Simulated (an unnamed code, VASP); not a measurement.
# What PBE and HSE06 cost for Al31AsO48

The system is a supercell of composition Al31AsO48 with a charge of +1 per cell. A run at the HSE06 level (80 atoms, 1×1×1 k mesh) needed 83 s in the unnamed code, on 8 threads of an Intel Xeon Platinum 8559C (Emerald Rapids), building on an earlier run.

Cell: 80 atoms, edges of 10.361 Å, angles of 55.3°, 8.76 Å³ per atom. Single points with forces, run with the unnamed code. Settings: spin-polarised; total moment held. Each one ran with 8 threads of an Intel Xeon Platinum 8559C (Emerald Rapids).

| Method | Basis | k mesh | Gap (eV) | Largest force (eV/Å) | Net moment (μB) | Wall time | Notes |
| --- | --- | --- | --- | --- | --- | --- | --- |
| PBE | PAW (an earlier set), 420 eV | 2×2×2 shifted | 0.35 | 0.100 | 1.00 | 51 s | started from an earlier run; also populations, field gradients and analysis of states |
| r²SCAN | PAW (an earlier set), 500 eV | 1×1×1 | 0.80 | 0.118 | 1.00 | 14 s |  |
| HSE06 | PAW (an earlier set), 420 eV | 1×1×1 | 1.60 | 0.313 | 1.00 | 83 s | started from an earlier run; also populations, field gradients and analysis of states |

No ratio to PBE is drawn for r²SCAN or HSE06, since the runs differ in settings.

The cell is the same as above. Single points with forces, stress and populations, run with VASP 6.6.1. Settings: a 1×1×1 k mesh; spin-polarised; total moment held. Each one ran with one NVIDIA H100 GPU and 1 MPI rank on an AMD EPYC 7R13 (Zen 3).

| Method | Basis | Largest force (eV/Å) | Net moment (μB) | Notes |
| --- | --- | --- | --- | --- |
| PBE | PAW (Al, As, O), 520 eV | 0.053 | 1.00 |  |
| r²SCAN | PAW (Al, As, O), 580 eV | 0.098 | 1.00 | also fields on a grid |

The HSE06 run was launched with `dft run input.yaml --threads 8 --pin off --max-ram 19783MiB --backend cpu --events-out ev --progress --plain --runs-dir out`.

Each time is the wall time of a single run on a shared host, where other jobs can slow it. The times of the unnamed code are those of a development build of December 2026. With spin, its times can include a search for a lower state. Gaps lie between the cell's highest filled and lowest empty level on the k mesh. The 1×1×1 mesh is coarse, and a denser one would cost more. Results belong to these settings; their convergence is not shown here.
